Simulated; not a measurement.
# How long does HSE06 take for Ba7Zr8SiO24?

The system is a supercell of composition Ba7Zr8SiO24. A run at the HSE06 level (40 atoms, 1×1×1 shifted k mesh) finished in 1.7 min, on 7 threads of an Arm Neoverse V2. Every run below took under five minutes.

Starting cell: 40 atoms, edges of 8.362 Å, angles of 90°, 14.62 Å³ per atom. Relaxation of the atoms, computed with an electronic-structure code. Further output: populations. Settings: plane waves to 420 eV with PAW; a 1×1×1 shifted k mesh; no spin polarisation; symmetry off. PBEsol took 45 s on 7 threads of an Arm Neoverse V2. Result: gap 2.63 eV.

Cell: 40 atoms, edges of 8.362 Å, angles of 90°, 14.62 Å³ per atom. Its atoms' positions may differ from those above. Single point with forces, populations and analysis of states, computed with an electronic-structure code. Settings: plane waves to 420 eV with PAW; a 1×1×1 shifted k mesh; no spin polarisation; symmetry off. HSE06 took 1.7 min on 7 threads of an Arm Neoverse V2. Result: gap 3.90 eV, largest force 0.402 eV/Å.

The HSE06 run was launched with `dft run in.yaml --threads 7 --pin off --max-ram 13300MiB --runs-dir r --events-out ev --progress --plain`.

Times are wall-clock times, each measured once on a host shared with other jobs, which makes it rough. The program was a development build of December 2026, and later builds may differ in speed. Gaps lie between the cell's highest filled and lowest empty level on the k mesh. The 1×1×1 mesh is coarse, and a denser one would cost more. Results belong to these settings; their convergence is not shown here.
